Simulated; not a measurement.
# Cd7In16S32 at 2 levels of theory: results, times and hardware

The system is a supercell of composition Cd7In16S32 with a charge of −2 per cell. A run at the HSE06 level (55 atoms, 1×1×1 shifted k mesh) needed 18 s, on one NVIDIA GB200 GPU and 8 threads of an Arm Neoverse V2. Every run below took under a minute.

Cell: 55 atoms, edges of 10.849 Å, angles of 90°, 23.22 Å³ per atom. Single point with forces, populations and analysis of states, computed with an electronic-structure code. Settings: plane waves to 420 eV with PAW; a 1×1×1 shifted k mesh; no spin polarisation; symmetry off. HSE06 took 18 s on one NVIDIA GB200 GPU and 8 threads of an Arm Neoverse V2. Result: gap 2.97 eV, largest force 0.124 eV/Å.

Starting cell: 55 atoms, edges of 10.849 Å, angles of 90°, 23.22 Å³ per atom. Its atoms' positions may differ from those above. Relaxation of the atoms, run with an electronic-structure code. Further output: populations. Settings: plane waves to 420 eV with PAW; a 1×1×1 shifted k mesh; no spin polarisation; symmetry off. PBEsol took 5.4 s on one NVIDIA GB200 GPU and 8 threads of an Arm Neoverse V2. Result: gap 2.21 eV.

The HSE06 run was launched with `dft run in.yaml --threads 8 --pin off --max-ram 118750MiB --runs-dir r --events-out ev --progress --plain --backend cuda --devices 0, --max-vram 170GiB`.

Times are wall-clock times, each measured once on a host shared with other jobs, which makes it rough. Other jobs may have used the GPU too. The times of the program are those of a development build of December 2026. Gaps lie between the cell's highest filled and lowest empty level on the k mesh. The results hold for the settings shown, and need not be converged.
